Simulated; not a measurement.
What PBE and r²SCAN cost for LaIr3Ge2

The system is a crystal of composition LaIr3Ge2. A relaxation of cell and atoms at the r²SCAN level (6 atoms, 6×6×8 k mesh) took 13 s, on 8 threads of an Intel Xeon 6975P-C (Granite Rapids). Every run below took under a minute.

Starting cell: 6 atoms, space group P6/mmm, edges of 5.713, 5.713 and 3.869 Å, angles of 90°, 90° and 120°, 18.23 Å³ per atom. Relaxations of cell and atoms, computed with an electronic-structure code. Settings: no spin polarisation.

Method  Basis        k mesh  Relaxed volume (Å³/atom)  Gap (eV)  Wall time  Hardware
PBE     PAW, 420 eV  6×6×8   18.03                     none      22 s       8 threads, Arm Neoverse N1
PBEsol  PAW, 420 eV  6×6×6   17.39                     none      9.2 s      8 threads, Intel Xeon Platinum 8488C (Sapphire Rapids)
r²SCAN  PAW, 500 eV  6×6×8   17.70                     none      13 s       8 threads, Intel Xeon 6975P-C (Granite Rapids)

No ratio to PBE is drawn for r²SCAN, since the runs differ in hardware and settings.

The r²SCAN run was launched with:
    dft run input.yaml --threads 8 --pin off --max-ram 14336MiB --backend cpu --events-out ev --progress --plain --runs-dir out

Times are wall-clock times, each measured once on a host shared with other jobs, which makes it rough. The program was a development build of December 2026, and later builds may differ in speed. The results hold for the settings shown, and need not be converged.
